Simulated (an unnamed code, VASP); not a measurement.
# Timings for PaSi3: HSE06

The system is a crystal of composition PaSi3. A run at the HSE06 level (4 atoms, 6×6×6 k mesh) needed 38 min in VASP, with 4 MPI ranks on an Intel Xeon Platinum 8559C (Emerald Rapids).

Cell: 4 atoms, space group Pm-3m, edges of 4.139 Å, angles of 90°, 17.72 Å³ per atom. Single point with populations, run with VASP 6.6.1. Settings: plane waves to 400 eV with PAW (Pa, Si); a 6×6×6 k mesh; spin-polarised. HSE06 took 38 min with 4 MPI ranks on an Intel Xeon Platinum 8559C (Emerald Rapids). Result: no gap, pressure −5.0 GPa.

The time of HSE06 includes a first step with PBE, which took 9.5 s.

Another cell: 4 atoms, space group Pm-3m, edges of 4.083 Å, angles of 90°, 17.02 Å³ per atom. Single point with forces, stress and populations, computed with the unnamed code. Settings: plane waves to 420 eV with PAW; a 4×4×4 k mesh; spin-polarised; PBEsol. Result: no gap, pressure 0.0 GPa.

Each step of the HSE06 run was launched with `mpirun -np 4 vasp_std > vasp.out`.

Each time is the wall time of a single run on a host shared with other jobs, which makes it rough. The unnamed code was a development build of December 2026. Some runs may not have reached the lowest state. Results belong to these settings; their convergence is not shown here.
